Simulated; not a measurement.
# The cost of calculations on AlN2H2F

AlN2H2F has 6 atoms, and is taken here as neutral and with spin multiplicity 1. A run at the r²SCAN-D4/def2-SVP level (70 basis functions) took 2.9 s, on 1 thread of an AMD EPYC (Zen 3).

Neighbour distances: Al–F 1.66 Å, Al–N 1.99 Å, N–N 1.14 Å. No bond of normal length joins AlN2F, H and H, which come within 0.83 Å. Single points, computed with an electronic-structure code. Each run used 1 thread of an AMD EPYC (Zen 3).

| Method | Basis | Energy (hartree) | HOMO–LUMO gap (eV) | Wall time | Notes |
| --- | --- | --- | --- | --- | --- |
| r²SCAN-D4 | def2-SVP (70 functions) | −452.57734 | 1.51 | 2.9 s | no search from other starts |
| HF | STO-3G (26 functions) | −445.57253 | – | 0.41 s |  |

No ratio is drawn from the two times, since the runs differ in settings.

The r²SCAN-D4/def2-SVP run was launched with `dft run input.yaml --threads 1 --pin off --max-ram 2610MiB --events-out events.jsonl --progress --plain --runs-dir runs`.

Times are wall-clock times, each measured once on a shared host, where other jobs can slow it. The times of the program are those of a development build of December 2026. Unless noted, its times include a search for a lower state from other starts. Results belong to these settings; their convergence is not shown here.
